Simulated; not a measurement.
# How long does r²SCAN take for Be4S3O?

The system is a crystal of composition Be4S3O. A run at the r²SCAN level (8 atoms, 8×8×8 k mesh) finished in 14 s, on 2 threads of an Arm Neoverse V2. Every run below took under a minute.

Cell: 8 atoms, space group I-42m, edges of 5.617 Å, angles of 131.4°, 131.4° and 71.1°, 12.18 Å³ per atom. Single points with forces, stress and bands on a path, run with an electronic-structure code. Settings: an 8×8×8 k mesh; no spin polarisation. Each run used 2 threads of an Arm Neoverse V2.

| Method | Basis | Gap (eV) | Pressure (GPa) | Largest force (eV/Å) | Wall time |
| --- | --- | --- | --- | --- | --- |
| PBE | PAW, 420 eV | 2.96 | 0.9 | 0.035 | 7.3 s |
| r²SCAN | PAW, 500 eV | 3.46 | 0.0 | 0.005 | 14 s |

No cost ratio is given, since the runs differ in settings.

The r²SCAN run was launched with `dft run input.yaml --threads 2 --pin off --max-ram 3686MiB --backend cpu --events-out ev --progress --plain --runs-dir out`.

Each time is the wall time of a single run on a shared host, where other jobs can slow it. The times of the program are those of a development build of December 2026. Gaps are read on the k mesh, which can miss the band edges. Results belong to these settings; their convergence is not shown here.
